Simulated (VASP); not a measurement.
How long does r²SCAN take for Se?

The system is a crystal of composition Se. A relaxation of cell and atoms at the r²SCAN level (1 atom, 6×6×6 k mesh) needed 7.7 min in VASP, with 1 MPI rank on an AMD EPYC 7R43 (Zen 3).

Starting cell: 1 atom, space group P6/mmm, edges of 3.212, 3.212 and 3.001 Å, angles of 90°, 90° and 120°, 26.81 Å³ per atom. Relaxations of cell and atoms, run with VASP 6.6.1. Settings: plane waves to 600 eV with PAW (Se); a 6×6×6 k mesh; no spin polarisation.

Method  Relaxed volume (Å³/atom)  Gap (eV)  Wall time  Hardware
PBE     24.47                     none      64 s       1 MPI rank, Intel Xeon Platinum 8488C (Sapphire Rapids)
PBEsol  20.52                     none      12 s       1 MPI rank, AMD EPYC 9R45 (Zen 5)
r²SCAN  24.10                     none      7.7 min    1 MPI rank, AMD EPYC 7R43 (Zen 3)

No ratio to PBE is drawn for r²SCAN, since the runs differ in hardware and settings. The cell relaxes to 24.10 Å³ per atom with r²SCAN, against 24.47 with PBE. The time of r²SCAN includes a first step with PBE, which took 4.0 s.

Each step of the r²SCAN run was launched with:
    mpirun -np 1 vasp_std > vasp.out

Each time is the wall time of a single run on a host shared with other jobs, which makes it rough. The results hold for the settings shown, and need not be converged.
